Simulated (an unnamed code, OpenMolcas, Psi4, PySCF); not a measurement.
# The cost of calculations on NO2

NO2 (SMILES O=[N+]=O) has 3 atoms, and is taken here with a charge of +1 and with spin multiplicity 1. A run at the CCSD(T)/def2-TZVPPD level (117 basis functions) took 11 s in the unnamed code, on 1 thread of an Arm Neoverse V2.

Neighbour distances: N–O 1.11 Å. Single points, run with the unnamed code.

| Method | Basis | Energy (hartree) | Correlation energy (hartree) | HOMO–LUMO gap (eV) | Wall time | Hardware | Notes |
| --- | --- | --- | --- | --- | --- | --- | --- |
| PBE | def2-TZVPPD (117 functions) | −204.63425 | – | 7.60 | 3.3 s | 1 thread, Arm Neoverse V2 |  |
| revPBE | def2-TZVPPD (117 functions) | −204.78599 | – | 7.63 | 3.3 s | 1 thread, Arm Neoverse V2 |  |
| r²SCAN | def2-TZVPPD (117 functions) | −204.72773 | – | 8.17 | 5.4 s | 1 thread, Arm Neoverse V2 |  |
| HF | def2-TZVPPD (117 functions) | −203.77761 | – | 19.08 | 1.9 s | 1 thread, Arm Neoverse V2 |  |
| B3LYP | def2-TZVPPD (117 functions) | −204.80919 | – | 9.76 | 3.9 s | 1 thread, Arm Neoverse V2 |  |
| HSE06 | def2-TZVPPD (117 functions) | −204.59356 | – | 9.60 | 3.9 s | 1 thread, Arm Neoverse V2 |  |
| ωB97M-V | def2-TZVPPD (117 functions) | −204.76250 | – | 15.23 | 17 s | 1 thread, Arm Neoverse V2 |  |
| B2PLYP | def2-TZVPPD (117 functions) | −204.69469 | – | – | 5.4 s | 1 thread, Arm Neoverse V2 | 3 frozen orbitals |
| MP2 | def2-TZVPPD (117 functions) | −204.46137 | −0.68377 | – | 2.2 s | 1 thread, Arm Neoverse V2 | 3 frozen orbitals |
| RPA@PBE | def2-TZVPPD (117 functions) | −204.71446 | −0.97824 | – | 6.0 s | 1 thread, Arm Neoverse V2 | 3 frozen orbitals |
| CCSD(T) | def2-TZVPPD (117 functions) | −204.46774 | −0.69013 | – | 11 s | 1 thread, Arm Neoverse V2 | 3 frozen orbitals |
| full CI | STO-3G (15 functions) | −201.19639 | – | – | 0.95 s | 1 thread, Intel Xeon Platinum 8488C (Sapphire Rapids) | 3 frozen orbitals |

At the same numerical settings on the same kind of machine, B2PLYP/def2-TZVPPD took about 1.6 times as long as PBE/def2-TZVPPD, MP2/def2-TZVPPD about 0.68 times and RPA@PBE/def2-TZVPPD about 1.8 times. A ratio under one can come from fewer iterations or a quieter host. No ratio to PBE/def2-TZVPPD is drawn for CCSD(T)/def2-TZVPPD or full CI/STO-3G, since the runs differ in hardware or settings. MP2/def2-TZVPPD gives 99 % of the correlation energy of CCSD(T)/def2-TZVPPD.

The geometry is the same as above. Single points, computed with PySCF 2.14.0.

| Method | Basis | Energy (hartree) | Correlation energy (hartree) | HOMO–LUMO gap (eV) | Hardware | Notes |
| --- | --- | --- | --- | --- | --- | --- |
| PBE | def2-TZVPPD (117 functions) | −204.63425 | – | 7.60 | 1 thread, Arm Neoverse V1 |  |
| r²SCAN | def2-TZVPPD (117 functions) | −204.72773 | – | 8.17 | 1 thread, Arm Neoverse V1 |  |
| B3LYP | def2-TZVPPD (117 functions) | −204.80919 | – | 9.76 | 1 thread, Arm Neoverse V1 |  |
| B2PLYP | def2-TZVPPD (117 functions) | −204.69469 | – | – | 1 thread, Arm Neoverse V1 | 3 frozen orbitals |
| MP2 | STO-6G (15 functions) | −203.13161 | −0.28055 | – | 1 thread, AMD EPYC 9R45 (Zen 5) | 3 frozen orbitals |
| CISD | STO-6G (15 functions) | −203.08387 | −0.23282 | – | 1 thread, AMD EPYC 9R45 (Zen 5) | 3 frozen orbitals |
| CCSD(T) | def2-TZVPPD (117 functions) | −204.46774 | −0.69013 | – | 1 thread, Arm Neoverse V1 | 3 frozen orbitals |
| CCSDT(Q) | STO-6G (15 functions) | −203.12656 | −0.27550 | – | 1 thread, AMD EPYC 9R45 (Zen 5) | 3 frozen orbitals |

The geometry is the same as above. Single points, computed with Psi4 1.11. Settings: def2-TZVPPD (117 functions).

| Method | Energy (hartree) | Correlation energy (hartree) | HOMO–LUMO gap (eV) | Hardware | Notes |
| --- | --- | --- | --- | --- | --- |
| PBE | −204.63425 | – | 7.60 | 1 thread, Intel Xeon 6975P-C (Granite Rapids) |  |
| M06-L | −204.81437 | – | 8.24 | 1 thread, Intel Xeon 6975P-C (Granite Rapids) | also forces |
| HF | −203.77761 | – | 19.08 | 1 thread, Intel Xeon Platinum 8488C (Sapphire Rapids) | also forces |
| PBE0 | −204.60185 | – | 10.40 | 1 thread, Intel Xeon 6975P-C (Granite Rapids) | also forces |
| DSD-PBEP86 | −204.52700 | – | – | 1 thread, Intel Xeon Platinum 8259CL (Cascade Lake) | 3 frozen orbitals; density fitting for correlation |
| MP2 | −204.46137 | −0.68377 | – | 1 thread, Intel Xeon Platinum 8488C (Sapphire Rapids) | 3 frozen orbitals |
| MP3 | −204.41504 | −0.63743 | – | 1 thread, Intel Xeon Platinum 8259CL (Cascade Lake) | 3 frozen orbitals |
| CCSD(T) | −204.46774 | −0.69013 | – | 1 thread, Intel Xeon 6975P-C (Granite Rapids) | 3 frozen orbitals |

MP2 gives 99 % of the correlation energy of CCSD(T).

The geometry is the same as above. Single points, run with OpenMolcas 26.06.

| Method | Basis | Energy (hartree) | Correlation energy (hartree) | HOMO–LUMO gap (eV) | Hardware | Notes |
| --- | --- | --- | --- | --- | --- | --- |
| PBE | def2-TZVPPD (117 functions) | −204.63425 | – | 7.60 | 1 thread, Arm Neoverse V1 | also forces |
| r²SCAN | def2-TZVPPD (117 functions) | −204.72773 | – | 8.17 | 1 thread, Arm Neoverse V1 | also forces |
| HF | def2-TZVPPD (117 functions) | −203.77761 | – | 19.08 | 1 thread, Arm Neoverse V1 | also forces |
| PBE0 | def2-TZVPPD (117 functions) | −204.60185 | – | 10.40 | 1 thread, Arm Neoverse V1 | also forces |
| B2PLYP | def2-TZVPPD (117 functions) | −204.69469 | – | – | 1 thread, Arm Neoverse V1 | 3 frozen orbitals |
| MP2 | def2-TZVPPD (117 functions) | −204.46137 | −0.68377 | – | 1 thread, Arm Neoverse V1 | 3 frozen orbitals |
| CISD | STO-3G (15 functions) | −201.15451 | −0.23096 | – | 1 thread, Arm Neoverse N1 | 3 frozen orbitals |
| CCSD(T) | def2-TZVPPD (117 functions) | −204.46774 | −0.69013 | – | 1 thread, Arm Neoverse V1 | 3 frozen orbitals; Cholesky decomposition |

The CCSD(T)/def2-TZVPPD (unnamed code) run was launched with `dft run molecule.yaml --threads 1 --pin off --max-ram 3480MiB --events-out events.jsonl --progress --plain --runs-dir runs`.

Each time is the wall time of a single run on a host shared with other jobs, which makes it rough. The unnamed code was a development build of December 2026, and later builds may differ in speed. Unless noted, its times include a search for a lower state from other starts. The results hold for the settings shown, and need not be converged.
